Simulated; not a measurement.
# Ti2GeSi3: results and run times by method

The system is a crystal of composition Ti2GeSi3. A relaxation of cell and atoms at the r²SCAN level (12 atoms, 8×6×6 k mesh) took 10 min, on 2 threads of an Intel Xeon at 2.5 GHz (Skylake/Cascade Lake).

Starting cell: 12 atoms, space group C2, edges of 4.844, 5.977 and 5.977 Å, angles of 91.7°, 90° and 90°, 14.41 Å³ per atom. Relaxation of cell and atoms, run with an electronic-structure code. Settings: plane waves to 500 eV with PAW; an 8×6×6 k mesh; no spin polarisation. r²SCAN took 10 min on 2 threads of an Intel Xeon at 2.5 GHz (Skylake/Cascade Lake). Result: relaxed volume 14.42 Å³/atom, no gap.

Starting cell: 12 atoms, space group C2, edges of 4.820, 5.948 and 5.948 Å, angles of 92°, 90° and 90°, 14.20 Å³ per atom. Relaxation of cell and atoms, computed with an electronic-structure code. Settings: plane waves to 420 eV with PAW; an 8×6×6 k mesh; no spin polarisation. PBEsol took 1.8 min on 2 threads of an Intel Xeon 6975P-C (Granite Rapids). Result: relaxed volume 14.21 Å³/atom, no gap.

The r²SCAN run was launched with `dft run input.yaml --threads 2 --pin off --max-ram 5120MiB --backend cpu --events-out ev --progress --plain --runs-dir out`.

Each time is the wall time of a single run on a shared host, where other jobs can slow it. The program was a development build of December 2026, and later builds may differ in speed. Results belong to these settings; their convergence is not shown here.
